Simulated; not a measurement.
# CH6AlBOSi: results and run times by method

CH6AlBOSi has 11 atoms, and is taken here as neutral and with spin multiplicity 1. A run at the CCSD(T)/def2-TZVPP level (261 basis functions) needed 2.0 min, on 4 threads of an Arm Neoverse V2. Every run below took under five minutes.

Neighbour distances include: Al–Si 2.85 Å, Si–O 1.64 Å, Al–O 1.73 Å, Si–C 1.91 Å. Single points, computed with an electronic-structure code. Hardware for each run: 4 threads of an Arm Neoverse V2.

| Method | Basis | Energy (hartree) | Correlation energy (hartree) | HOMO–LUMO gap (eV) | Dipole (D) | Wall time | Notes |
| --- | --- | --- | --- | --- | --- | --- | --- |
| PBE-D4 | def2-TZVPP (261 functions) | −673.38097 | – | 2.73 | 1.30 | 3.0 s | also forces |
| r²SCAN-D4 | def2-TZVPP (261 functions) | −673.71676 | – | 3.20 | 1.33 | 5.5 s | also forces |
| B3LYP-D4 | def2-TZVPP (261 functions) | −673.91578 | – | 4.42 | 1.37 | 6.0 s | also forces |
| PBE0-D4 | def2-TZVPP (261 functions) | −673.44911 | – | 4.76 | – | 3.7 s |  |
| ωB97X-V | def2-TZVPP (261 functions) | −673.72250 | – | 9.15 | – | 9.5 s |  |
| B2PLYP | def2-TZVPP (261 functions) | −673.49746 | – | – | – | 7.0 s | 13 frozen orbitals |
| MP2 | def2-QZVPP (491 functions) | −672.67587 | −0.74694 | – | – | 34 s | 13 frozen orbitals |
| CCSD(T) | def2-TZVPP (261 functions) | −672.67803 | −0.77230 | – | – | 2.0 min | 13 frozen orbitals |

At the same numerical settings on the same kind of machine, r²SCAN-D4/def2-TZVPP took about 1.8 times as long as PBE-D4/def2-TZVPP, and B3LYP-D4/def2-TZVPP about 2.0 times. No ratio to PBE-D4/def2-TZVPP is drawn for the other higher levels, since the runs differ in settings.

The CCSD(T)/def2-TZVPP run was launched with `dft run in.yaml --threads 4 --pin off --events-out ev --progress --plain --max-ram 10444MiB`.

Times are wall-clock times, each measured once on a host shared with other jobs, which makes it rough. The times of the program are those of a development build of December 2026. Unless noted, its times include a search for a lower state from other starts. The results hold for the settings shown, and need not be converged.
